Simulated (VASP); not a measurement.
# What LDA and r²SCAN cost for ZrMo14

The system is a supercell of composition ZrMo14. A run at the r²SCAN level (15 atoms, 3×3×3 k mesh) finished in 21 min in VASP, with 1 MPI rank on an AMD EPYC (Zen 5).

Cell: 15 atoms, edges of 6.323 Å, angles of 90°, 16.85 Å³ per atom. Single points with forces and stress, run with VASP 6.6.1. Settings: a 3×3×3 k mesh; no spin polarisation.
- LDA (plane waves to 400 eV with PAW (Mo_sv, Zr_sv)): 4.8 min with 1 MPI rank on an Intel Xeon; no gap, pressure −11.9 GPa, largest force 0.136 eV/Å
- PBEsol (plane waves to 400 eV with PAW (Mo_sv, Zr_sv)): 6.1 min with 1 MPI rank on an Intel Xeon; no gap, pressure −8.2 GPa, largest force 0.092 eV/Å
- r²SCAN (plane waves to 440 eV with PAW (Mo_sv, Zr_sv)): 21 min with 1 MPI rank on an AMD EPYC (Zen 5); no gap, pressure −2.4 GPa, largest force 0.075 eV/Å

No ratio to LDA is drawn for r²SCAN, since the runs differ in hardware and settings. The time of r²SCAN includes a first step with PBE, which took 6.3 min.

Each step of the r²SCAN run was launched with `mpirun -np 1 vasp_std > vasp.out`.

Times are wall-clock times, each measured once on a host shared with other jobs, which makes it rough. The results hold for the settings shown, and need not be converged.
